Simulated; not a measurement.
# C2H10NPSi2 at 2 levels of theory: results, times and hardware

C2H10NPSi2 (SMILES CC=PN([SiH3])[SiH3]) has 16 atoms, and is taken here as neutral and with spin multiplicity 1. A run at the r²SCAN-D4/def2-SVP level (146 basis functions) took 1.8 s, on 4 threads of an Intel Xeon Platinum 8488C (Sapphire Rapids).

Neighbour distances include: P–N 1.73 Å, C–P 1.67 Å, Si–N 1.74 Å, C–C 1.49 Å. Single points, computed with an electronic-structure code. Each run used 4 threads of an Intel Xeon Platinum 8488C (Sapphire Rapids).
- r²SCAN-D4 (def2-SVP, 146 functions; no search from other starts): 1.8 s; energy −1056.77226 hartree
- HF (STO-3G, 52 functions): 0.26 s; energy −1042.48556 hartree

No ratio is drawn from the two times, since the runs differ in settings.

The r²SCAN-D4/def2-SVP run was launched with `dft run input.yaml --threads 4 --pin off --max-ram 7830MiB --events-out events.jsonl --progress --plain --runs-dir runs`.

Each time is the wall time of a single run on a host shared with other jobs, which makes it rough. The times of the program are those of a development build of December 2026. Unless noted, its times include a search for a lower state from other starts. Results belong to these settings; their convergence is not shown here.
